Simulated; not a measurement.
# Timings for CH4LiNaSi: HF and r²SCAN

CH4LiNaSi has 8 atoms, and is taken here as neutral and with spin multiplicity 1. A run at the r²SCAN-D4/def2-SVP level (76 basis functions) finished in 4.2 s, on 1 thread of an Arm Neoverse V2.

Neighbour distances include: Na–Si 2.83 Å, Si–C 1.93 Å, Li–Si 2.53 Å, C–H 1.09 Å. Single points, computed with an electronic-structure code. Each one ran with 1 thread of an Arm Neoverse V2.

| Method | Basis | Energy (hartree) | Wall time | Notes |
| --- | --- | --- | --- | --- |
| r²SCAN-D4 | def2-SVP (76 functions) | −499.42033 | 4.2 s | no search from other starts |
| HF | STO-3G (32 functions) | −492.43270 | 0.18 s |  |

No ratio is drawn from the two times, since the runs differ in settings.

The r²SCAN-D4/def2-SVP run was launched with `dft run input.yaml --threads 1 --pin off --max-ram 2610MiB --events-out events.jsonl --progress --plain --runs-dir runs`.

Each time is the wall time of a single run on a shared host, where other jobs can slow it. The times of the program are those of a development build of December 2026. Unless noted, its times include a search for a lower state from other starts. Results belong to these settings; their convergence is not shown here.
